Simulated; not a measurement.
How long does r²SCAN take for ZrPd2Se5?

The system is a crystal of composition ZrPd2Se5. A run at the r²SCAN level (16 atoms, 8×2×6 k mesh) took 2.5 min, on 1 thread of an Intel Xeon 6975P-C (Granite Rapids). Every run below took under ten minutes.

Cell: 16 atoms, space group Pmmn, edges of 3.586, 16.116 and 6.819 Å, angles of 90°, 24.63 Å³ per atom. Single points with forces and stress, computed with an electronic-structure code. Settings: an 8×2×6 k mesh; no spin polarisation. Hardware for each run: 1 thread of an Intel Xeon 6975P-C (Granite Rapids).

Method  Basis        Gap (eV)  Pressure (GPa)  Largest force (eV/Å)  Wall time  Notes
PBE     PAW, 420 eV  none      0.0             0.002                 5.7 min    also bands on a path, DOS, populations and fields on a grid
r²SCAN  PAW, 500 eV  none      −1.3            0.195                 2.5 min

No ratio is drawn from the two times, since the runs differ in settings.

The r²SCAN run was launched with:
    dft run input.yaml --threads 1 --pin off --max-ram 2560MiB --backend cpu --events-out ev --progress --plain --runs-dir out

Times are wall-clock times, each measured once on a host shared with other jobs, which makes it rough. The times of the program are those of a development build of December 2026. The results hold for the settings shown, and need not be converged.
